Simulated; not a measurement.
# In33P31 at 2 levels of theory: results, times and hardware

The system is a supercell of composition In33P31 with a charge of +2 per cell. A run at the HSE06 level (64 atoms, 1×1×1 shifted k mesh) needed 30 s, on one NVIDIA GB200 GPU and 8 threads of an Arm Neoverse V2. Every run below took under a minute.

Cell: 64 atoms, edges of 11.756 Å, angles of 90°, 25.39 Å³ per atom. Single point with forces, populations and analysis of states, computed with an electronic-structure code. Settings: plane waves to 420 eV with PAW; a 1×1×1 shifted k mesh; no spin polarisation; symmetry off. HSE06 took 30 s on one NVIDIA GB200 GPU and 8 threads of an Arm Neoverse V2. Result: largest force 0.271 eV/Å.

At one k point in this cell, the results of HSE06 may be off.

Starting cell: 64 atoms, edges of 11.756 Å, angles of 90°, 25.39 Å³ per atom. Its atoms' positions may differ from those above. Relaxation of the atoms, run with an electronic-structure code. Further output: populations. Settings: plane waves to 420 eV with PAW; a 1×1×1 shifted k mesh; no spin polarisation; symmetry off. PBEsol took 4.0 s on one NVIDIA GB200 GPU and 8 threads of an Arm Neoverse V2. Result: gap 0.55 eV.

The HSE06 run was launched with `dft run in.yaml --threads 8 --pin off --max-ram 118750MiB --runs-dir r --events-out ev --progress --plain --backend cuda --devices 0, --max-vram 170GiB`.

Times are wall-clock times, each measured once on a host shared with other jobs, which makes it rough. Other jobs may have used the GPU too. The program was a development build of December 2026, and later builds may differ in speed. Gaps lie between the cell's highest filled and lowest empty level on the k mesh. The results hold for the settings shown, and need not be converged.
